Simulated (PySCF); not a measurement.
# What revPBE and PBE0 cost for C6H7N2

C6H7N2 (SMILES C=C(C)c1cn[n-]c1) has 15 atoms, and is taken here with a charge of −1 and with spin multiplicity 1. An NMR calculation at the PBE0/pcSseg-1 level (171 basis functions) took 19 s in PySCF, on 1 thread of an Intel Xeon Platinum 8488C (Sapphire Rapids). Every run below took under a minute.

Neighbour distances: N–N 1.35 Å, C–N 1.32 Å, C–C 1.34 to 1.51 Å, C–H 1.08 to 1.09 Å. NMR calculations, computed with PySCF 2.14.0 (with in-house routines). Settings: density fitting. Hardware for each run: 1 thread of an Intel Xeon Platinum 8488C (Sapphire Rapids).

| Method | Basis | Mean C shielding (ppm) | Mean H shielding (ppm) | HOMO–LUMO gap (eV) | Wall time | Notes |
| --- | --- | --- | --- | --- | --- | --- |
| revPBE | 6-31G (86 functions) | 97.2 | 29.00 | 3.11 | 17 s | also fields on a grid |
| PBE0 | pcSseg-1 (171 functions) | 77.2 | 27.53 | 5.25 | 19 s | also field gradients |

No ratio is drawn from the two times, since the runs differ in settings.

Each time is the wall time of a single run on a shared host, where other jobs can slow it. The results hold for the settings shown, and need not be converged.
